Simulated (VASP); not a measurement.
# Os2CuSi2 at 2 levels of theory: results, times and hardware

The system is a crystal of composition Os2CuSi2. A relaxation of cell and atoms at the r²SCAN level (5 atoms, 5×5×5 k mesh) needed 33 min in VASP, with 1 MPI rank on an AMD EPYC (Zen 5).

Starting cell: 5 atoms, space group I4/mmm, edges of 3.886, 3.886 and 5.310 Å, angles of 68.5°, 68.5° and 90°, 13.72 Å³ per atom. Relaxations of cell and atoms, run with VASP 6.6.1. Settings: a 5×5×5 k mesh; no spin polarisation. Hardware for each run: 1 MPI rank on an AMD EPYC (Zen 5).
- revPBE (plane waves to 600 eV with PAW (Cu, Os, Si)): 3.6 min; relaxed volume 15.80 Å³/atom, no gap
- r²SCAN (plane waves to 660 eV with PAW (Cu, Os, Si)): 33 min; relaxed volume 15.38 Å³/atom, no gap

No cost ratio is given, since the runs differ in settings. The time of r²SCAN includes a first relaxation with PBE, which took 5.9 min.

Each step of the r²SCAN run was launched with `mpirun -np 1 vasp_std > vasp.out`.

Times are wall-clock times, each measured once on a host shared with other jobs, which makes it rough. Results belong to these settings; their convergence is not shown here.
